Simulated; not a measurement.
# How long does r²SCAN take for La2Zr6O15?

The system is a periodic cell of composition La2Zr6O15. A relaxation of cell and atoms at the r²SCAN level (23 atoms, 2×4×4 k mesh) took 7.7 min, on 8 threads of an Intel Xeon Platinum 8259CL (Cascade Lake).

Starting cell: 23 atoms, space group P1, edges of 10.502, 5.035 and 5.063 Å, angles of 90°, 11.64 Å³ per atom. Relaxations of cell and atoms, computed with an electronic-structure code. Settings: a 2×4×4 k mesh; no spin polarisation. Each run used 8 threads of an Intel Xeon Platinum 8259CL (Cascade Lake).

| Method | Basis | Relaxed volume (Å³/atom) | Gap (eV) | Wall time |
| --- | --- | --- | --- | --- |
| PBE | PAW (an earlier set), 420 eV | 13.57 | 3.27 | 7.4 min |
| PBEsol | PAW (an earlier set), 420 eV | 12.62 | 3.44 | 5.5 min |
| r²SCAN | PAW (an earlier set), 500 eV | 12.99 | 3.97 | 7.7 min |

No ratio to PBE is drawn for r²SCAN, since the runs differ in settings.

The r²SCAN run was launched with `dft run input.yaml --threads 8 --pin off --max-ram 24576MiB --backend cpu --events-out ev --progress --plain --runs-dir out`.

Times are wall-clock times, each measured once on a shared host, where other jobs can slow it. The program was a development build of December 2026, and later builds may differ in speed. Gaps are read on the k mesh, which can miss the band edges. Results belong to these settings; their convergence is not shown here.
